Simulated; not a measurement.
# How long does PBE0 take for C4H12F6NSb?

C4H12F6NSb has 24 atoms, and is taken here with a charge of +1 and with spin multiplicity 2. A run at the PBE0-D4/def2-SVP level (240 basis functions) needed 42 s, on 4 threads of an Arm Neoverse V2. Every run below took under a minute.

Neighbour distances: Sb–F 1.93 to 1.98 Å, C–N 1.50 to 1.51 Å, C–H 1.10 to 1.11 Å. No bond of normal length joins C4H12N and SbF6, which come within 2.14 Å. Single points, run with an electronic-structure code. Settings: def2-SVP (240 functions); unrestricted; no search from other starts; core potential. Hardware for each run: 4 threads of an Arm Neoverse V2.

| Method | Energy (hartree) | Wall time | Notes |
| --- | --- | --- | --- |
| LDA | −1046.65080 | 11 s | started from an earlier run |
| PBE-D4 | −1051.94851 | 21 s | started from an earlier run |
| PBE0-D4 | −1051.92954 | 42 s |  |

No ratio to PBE-D4 is drawn for PBE0-D4, since the runs differ in settings.

The PBE0-D4 run was launched with `dft run in.yaml --threads 4 --pin off --events-out ev --progress --plain --max-ram 6963MiB`.

Times are wall-clock times, each measured once on a shared host, where other jobs can slow it. The times of the program are those of a development build of December 2026. The results hold for the settings shown, and need not be converged.
